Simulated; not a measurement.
C2H3F2O at 11 levels of theory: results, times and hardware

C2H3F2O (SMILES F[CH]OCF) has 8 atoms, and is taken here as neutral and with spin multiplicity 2. A run at the CCSD(T)/def2-TZVPP level (197 basis functions) finished in 5.2 min, on 4 threads of an Arm Neoverse V2. Every run below took under ten minutes.

Neighbour distances: C–F 1.34 to 1.36 Å, C–O 1.35 to 1.39 Å, C–H 1.09 Å. Single points, run with an electronic-structure code. Settings: unrestricted. Each one ran with 4 threads of an Arm Neoverse V2.

Method     Basis                       Energy (hartree)  Correlation energy (hartree)  Dipole (D)  Wall time  Notes
LDA        def2-TZVPP (197 functions)  −350.48073        –                             –           1.1 s
BLYP-D4    def2-TZVPP (197 functions)  −352.95401        –                             –           2.0 s
B97M-V     def2-TZVPP (197 functions)  −352.90143        –                             –           9.0 s
r²SCAN-D4  def2-TZVPP (197 functions)  −352.84159        –                             1.14        4.8 s      also forces
BHLYP-D4   def2-TZVPP (197 functions)  −352.84987        –                             –           3.1 s
HSE06-D4   def2-TZVPP (197 functions)  −352.62819        –                             –           3.1 s
PBE0-D4    def2-TZVPP (197 functions)  −352.64396        –                             –           3.0 s
PBE-QIDH   def2-TZVPP (197 functions)  −352.59108        –                             –           4.6 s      5 frozen orbitals
MP2        def2-QZVPP (375 functions)  −352.45051        −1.12039                      –           18 s       5 frozen orbitals
RPA@PBE    def2-TZVPP (197 functions)  −352.85408        −1.60560                      –           4.6 s      5 frozen orbitals
CCSD(T)    def2-TZVPP (197 functions)  −352.40366        −1.08923                      –           5.2 min    5 frozen orbitals

No ratio to LDA/def2-TZVPP is drawn for the higher levels, because of different settings or searches for a lower state.

The CCSD(T)/def2-TZVPP run was launched with:
    dft run in.yaml --threads 4 --pin off --events-out ev --progress --plain --max-ram 10444MiB

Times are wall-clock times, each measured once on a shared host, where other jobs can slow it. The program was a development build of December 2026, and later builds may differ in speed. Unless noted, its times include a search for a lower state from other starts. The results hold for the settings shown, and need not be converged.
